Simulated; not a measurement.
# The cost of calculations on NiP2H6Br2

NiP2H6Br2 has 11 atoms, and is taken here with a charge of −1 and with spin multiplicity 2. A run at the PBE0-D4/def2-TZVPD level (302 basis functions) needed 25 s, on 4 threads of an Intel Xeon Platinum 8488C (Sapphire Rapids). Every run below took under a minute.

Neighbour distances: Ni–Br 2.31 to 2.32 Å, Ni–P 2.16 Å, P–H 1.43 Å. Single points, computed with an electronic-structure code. Settings: def2-TZVPD (302 functions); unrestricted; no search from other starts. Each one ran with 4 threads of an Intel Xeon Platinum 8488C (Sapphire Rapids).
- PBE-D4 (started from an earlier run): 8.5 s; energy −7341.86275 hartree
- r²SCAN-D4 (started from an earlier run): 17 s; energy −7343.08695 hartree
- PBE0-D4: 25 s; energy −7342.07889 hartree

No ratio to PBE-D4 is drawn for r²SCAN-D4 or PBE0-D4, because of different settings or a start from an earlier run. The highest filled level lies above zero in at least one run, where the extra charge is then held only by the finite basis.

The PBE0-D4 run was launched with `dft run in.yaml --threads 4 --pin off --events-out ev --progress --plain --max-ram 8704MiB`.

Each time is the wall time of a single run on a host shared with other jobs, which makes it rough. The times of the program are those of a development build of December 2026. Results belong to these settings; their convergence is not shown here.
